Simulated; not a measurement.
# What r²SCAN and CCSD(T) cost for C6H4FNO

C6H4FNO (SMILES O=Cc1ccc(F)cn1) has 13 atoms, and is taken here as neutral and with spin multiplicity 1. A run at the CCSD(T)/def2-SVP level (146 basis functions) took 2.1 min, on 2 threads of an Intel Xeon at 2.5 GHz (Skylake/Cascade Lake). Every run below took under five minutes.

Neighbour distances include: C–F 1.33 Å, C–O 1.21 Å, C–N 1.33 to 1.34 Å, C–C 1.39 to 1.49 Å. Single points, computed with an electronic-structure code. Each run used 2 threads of an Intel Xeon at 2.5 GHz (Skylake/Cascade Lake).

| Method | Basis | Energy (hartree) | Correlation energy (hartree) | Wall time | Notes |
| --- | --- | --- | --- | --- | --- |
| MP2 | def2-TZVPP (335 functions) | −460.04271 | −1.59488 | 50 s | 9 frozen orbitals |
| CCSD(T) | def2-SVP (146 functions) | −459.28666 | −1.37033 | 2.1 min | 9 frozen orbitals |

No cost ratio is given, since the runs differ in settings.

Another geometry was used too. Neighbour distances include: C–F 1.34 Å, C–O 1.20 Å, C–N 1.31 to 1.33 Å, C–C 1.38 to 1.48 Å. Single point, run with an electronic-structure code. Settings: def2-SVP (146 functions); no search from other starts. r²SCAN-D4 took 4.8 s on 2 threads of an Intel Xeon at 2.5 GHz (Skylake/Cascade Lake). Result: energy −460.26230 hartree, HOMO–LUMO gap 3.30 eV.

The CCSD(T)/def2-SVP run was launched with `dft run input.yaml --threads 2 --pin off --max-ram 5220MiB --events-out events.jsonl --progress --plain --runs-dir runs`.

Each time is the wall time of a single run on a host shared with other jobs, which makes it rough. The times of the program are those of a development build of December 2026. Unless noted, its times include a search for a lower state from other starts. The results hold for the settings shown, and need not be converged.
